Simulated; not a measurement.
# The cost of calculations on NaAu2

The system is a crystal of composition NaAu2. A relaxation of cell and atoms at the r²SCAN level (3 atoms, 6×6×6 k mesh) took 71 s, on 1 thread of an Arm Neoverse V1. Every run below took under five minutes.

Starting cell: 3 atoms, space group P6/mmm, edges of 5.156, 5.156 and 3.279 Å, angles of 90°, 90° and 120°, 25.17 Å³ per atom. Relaxation of cell and atoms, computed with an electronic-structure code. Settings: plane waves to 500 eV with PAW; a 6×6×6 k mesh; no spin polarisation. r²SCAN took 71 s on 1 thread of an Arm Neoverse V1. Result: relaxed volume 19.01 Å³/atom, no gap.

Starting cell: 3 atoms, space group P6/mmm, edges of 5.116, 5.116 and 3.197 Å, angles of 90°, 90° and 120°, 24.15 Å³ per atom. Relaxation of cell and atoms, run with an electronic-structure code. Settings: plane waves to 420 eV with PAW; a 6×6×6 k mesh; no spin polarisation. PBEsol took 20 s on 1 thread of an Arm Neoverse V1. Result: relaxed volume 18.60 Å³/atom, no gap.

The r²SCAN run was launched with `dft run input.yaml --threads 1 --pin off --max-ram 2560MiB --backend cpu --events-out ev --progress --plain --runs-dir out`.

Times are wall-clock times, each measured once on a shared host, where other jobs can slow it. The times of the program are those of a development build of December 2026. The results hold for the settings shown, and need not be converged.
